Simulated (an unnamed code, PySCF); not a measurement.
# C8H4: results and run times by method

C8H4 (SMILES C#CC#CC#CC=C) has 12 atoms, and is taken here as neutral and with spin multiplicity 1. A run at the CCSD(T)/def2-SVP level (132 basis functions) took 16 s in the unnamed code, on 4 threads of an Arm Neoverse V2.

Neighbour distances: C–C 1.21 to 1.41 Å, C–H 1.06 to 1.09 Å. Single points, computed with the unnamed code. Settings: def2-TZVPP. Hardware for each run: 4 threads of an Intel Xeon at 2.5 GHz (Skylake/Cascade Lake).

| Method | Energy (hartree) | Wall time | Notes |
| --- | --- | --- | --- |
| LDA | −304.32646 | 6.2 s |  |
| PBE-D4 | −306.78059 | 6.5 s |  |
| r²SCAN-D4 | −306.98234 | 9.7 s |  |
| B3LYP-D4 | −307.19071 | 8.9 s |  |
| PBE0-D4 | −306.78542 | 9.4 s |  |
| ωB97M-V | −307.03864 | 21 s |  |
| B2PLYP | −306.90201 | 25 s | 8 frozen orbitals |

With matching settings and hardware, r²SCAN-D4 took about 1.5 times as long as PBE-D4, ωB97M-V about 3.2 times and B2PLYP about 3.9 times.

Another geometry was used too. Neighbour distances: C–C 1.23 to 1.41 Å, C–H 1.08 to 1.11 Å. Single points, computed with the unnamed code. Hardware for each run: 4 threads of an Arm Neoverse V2.

| Method | Basis | Energy (hartree) | Correlation energy (hartree) | Wall time | Notes |
| --- | --- | --- | --- | --- | --- |
| MP2 | def2-TZVPP | −306.38451 | −1.22263 | 5.7 s | 8 frozen orbitals |
| CCSD(T) | def2-SVP (132 functions) | −305.92809 | −1.10222 | 16 s | 8 frozen orbitals |

No ratio is drawn from the two times, since the runs differ in settings.

Another geometry was used too. Neighbour distances: C–C 1.21 to 1.40 Å, C–H 1.05 to 1.08 Å. NMR calculations with field gradients and a triplet excitation, run with PySCF 2.14.0 (with in-house routines). Settings: density fitting. Each run used 1 thread of an Arm Neoverse V2.

| Method | Basis | Mean C shielding (ppm) | Mean H shielding (ppm) | HOMO–LUMO gap (eV) | Notes |
| --- | --- | --- | --- | --- | --- |
| KT2 | pcSseg-1 (156 functions) | 103.6 | 26.69 | 2.94 | also fields on a grid |
| B3LYP | 6-31G* (120 functions) | 113.8 | 27.81 | 4.27 |  |

The CCSD(T)/def2-SVP run was launched with `dft run input.yaml --threads 4 --pin off --max-ram 7830MiB --events-out events.jsonl --progress --plain --runs-dir runs`.

Times are wall-clock times, each measured once on a shared host, where other jobs can slow it. The times of the unnamed code are those of a development build of December 2026. Unless noted, its times include a search for a lower state from other starts. Results belong to these settings; their convergence is not shown here.
